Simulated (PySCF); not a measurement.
# Timings for C5H6BN: B97-D, PBE0 and more

C5H6BN (SMILES C#CB(C#C)NC) has 13 atoms, and is taken here as neutral and with spin multiplicity 1. An NMR calculation at the PBE0/pcSseg-1 level (149 basis functions) took 11 s in PySCF, on 1 thread of an Arm Neoverse V2. Every run below took under a minute.

Neighbour distances include: C–N 1.44 Å, C–C 1.22 Å, B–N 1.40 Å, B–C 1.54 Å. NMR calculations, computed with PySCF 2.14.0 (with in-house routines). Settings: pcSseg-1 (149 functions); density fitting. Each run used 1 thread of an Arm Neoverse V2.

| Method | Mean C shielding (ppm) | Mean H shielding (ppm) | HOMO–LUMO gap (eV) | Wall time |
| --- | --- | --- | --- | --- |
| B97-D | 100.6 | 28.28 | 4.28 | 17 s |
| OPBE | 105.4 | 28.04 | 4.27 | 18 s |
| CAM-B3LYP | 98.3 | 28.26 | 8.70 | 15 s |
| LC-ωPBE | 101.9 | 28.28 | 11.16 | 21 s |
| PBE0 | 100.6 | 28.14 | 6.27 | 11 s |

With matching settings and hardware, PBE0 took about 0.68 times as long as B97-D. A ratio under one can come from fewer iterations or a quieter host.

Times are wall-clock times, each measured once on a shared host, where other jobs can slow it. The results hold for the settings shown, and need not be converged.
